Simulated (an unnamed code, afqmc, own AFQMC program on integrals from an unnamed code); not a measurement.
CHAl at 16 levels of theory: results, times and hardware

CHAl has 3 atoms, and is taken here with a charge of +1 and with spin multiplicity 4, which need not be its ground state. A run at the CCSD(T)/def2-QZVPP level (157 basis functions) took 4.9 s in the unnamed code, on 4 threads of an Arm Neoverse V2.

Neighbour distances: Al–C 1.92 Å, Al–H 1.60 Å. Single points, run with the unnamed code.

Method               Basis                       Energy (hartree)  Correlation energy (hartree)  Wall time  Hardware                                            Notes
PBE                  cc-pVDZ (37 functions)      −280.42202        –                             0.55 s     1 thread, AMD EPYC 7R13 (Zen 3)                     unrestricted
revPBE               cc-pVDZ (37 functions)      −280.55853        –                             0.53 s     1 thread, AMD EPYC 7R13 (Zen 3)                     unrestricted
r²SCAN               cc-pVDZ (37 functions)      −280.57165        –                             1.1 s      1 thread, AMD EPYC 7R13 (Zen 3)                     unrestricted
HF                   cc-pVDZ (37 functions)      −279.95005        –                             0.21 s     1 thread, AMD EPYC 7R13 (Zen 3)                     unrestricted
B3LYP                cc-pVDZ (37 functions)      −280.63414        –                             0.69 s     1 thread, AMD EPYC 7R13 (Zen 3)                     unrestricted
PBE0                 cc-pVDZ (37 functions)      −280.45299        –                             0.70 s     1 thread, AMD EPYC 7R13 (Zen 3)                     unrestricted
ωB97M-V              cc-pVDZ (37 functions)      −280.58460        –                             2.3 s      1 thread, AMD EPYC 7R13 (Zen 3)                     unrestricted
B2PLYP               cc-pVDZ (37 functions)      −280.45827        –                             0.79 s     1 thread, AMD EPYC 7R13 (Zen 3)                     6 frozen orbitals; unrestricted
RPA@PBE              cc-pVDZ (37 functions)      −280.15637        −0.22658                      0.76 s     1 thread, AMD EPYC 7R13 (Zen 3)                     6 frozen orbitals; unrestricted
FIC-NEVPT4(SD)(3,8)  6-31G (24 functions)        −279.97974        –                             1.3 s      1 thread, Arm Neoverse V1                           frozen core; restricted open-shell; no search from other starts
CCSD(T)              cc-pVDZ (37 functions)      −280.07610        −0.12604                      0.54 s     1 thread, AMD EPYC 7R13 (Zen 3)                     6 frozen orbitals; unrestricted
CCSD(T)              def2-QZVPP (157 functions)  −280.13084        −0.15748                      4.9 s      4 threads, Arm Neoverse V2                          6 frozen orbitals; unrestricted
CCSDT                6-31G (24 functions)        −279.98545        −0.07740                      1.2 s      1 thread, Arm Neoverse V1                           6 frozen orbitals; restricted open-shell
CCSDT(Q)             cc-pVDZ (37 functions)      −280.07732        −0.12727                      3.3 s      1 thread, AMD EPYC 7R13 (Zen 3)                     6 frozen orbitals; unrestricted
CCSDTQ               cc-pVDZ (37 functions)      −280.07735        −0.12729                      21 s       1 × NVIDIA H100 + 2 threads, AMD EPYC 7R13 (Zen 3)  6 frozen orbitals; unrestricted
full CI              cc-pVDZ (37 functions)      −280.07731        –                             55 s       1 × NVIDIA H100 + 2 threads, AMD EPYC 7R13 (Zen 3)  6 frozen orbitals; restricted open-shell

No ratio to PBE/cc-pVDZ is drawn for the higher levels, because of different hardware or settings or searches for a lower state. CCSDTQ/cc-pVDZ lies 1.25 millihartree below CCSD(T)/cc-pVDZ.

The geometry is the same as above. Single point, run with afqmc (an in-house AFQMC program). Settings: cc-pVDZ (37 functions); unrestricted; 7 correlated electrons; integrals made beforehand. AFQMC/HF (phaseless, with the HF trial state; statistical error 1.46 millihartree) result: energy −280.07852 hartree.

The CCSD(T)/def2-QZVPP run was launched with:
    dft run in.yaml --threads 4 --pin off --events-out ev --progress --plain --max-ram 9574MiB

Times are wall-clock times, each measured once on a host shared with other jobs, which makes it rough. Other jobs may have used the GPU too. The times of the unnamed code are those of a development build of December 2026. Unless noted, its times include a search for a lower state from other starts. Results belong to these settings; their convergence is not shown here.
